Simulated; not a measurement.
# Timings for CH5NOSW: BLYP and PBE0

CH5NOSW has 10 atoms, and is taken here with a charge of +1 and with spin multiplicity 2. A run at the PBE0/def2-TZVPD level (248 basis functions) finished in 38 s, on 2 threads of an Arm Neoverse V2. Every run below took under a minute.

Neighbour distances include: W–S 2.15 Å, W–O 1.70 Å, W–N 1.93 Å, W–C 2.11 Å. Single point, computed with an electronic-structure code. Settings: def2-TZVPD (248 functions); unrestricted; core potential. PBE0 took 38 s on 2 threads of an Arm Neoverse V2. Result: energy −635.93156 hartree.

Another geometry was used too. Neighbour distances include: W–S 2.14 Å, W–O 1.70 Å, W–N 1.93 Å, W–C 2.11 Å. Single point, computed with an electronic-structure code. Settings: def2-TZVPD (248 functions); unrestricted; core potential. BLYP took 29 s on 4 threads of an Arm Neoverse V2. Result: energy −636.24054 hartree.

The PBE0 run was launched with `dft run input.yaml --threads 2 --pin off --max-ram 5220MiB --events-out events.jsonl --progress --plain --runs-dir runs`.

Times are wall-clock times, each measured once on a shared host, where other jobs can slow it. The times of the program are those of a development build of December 2026. Unless noted, its times include a search for a lower state from other starts. The results hold for the settings shown, and need not be converged.
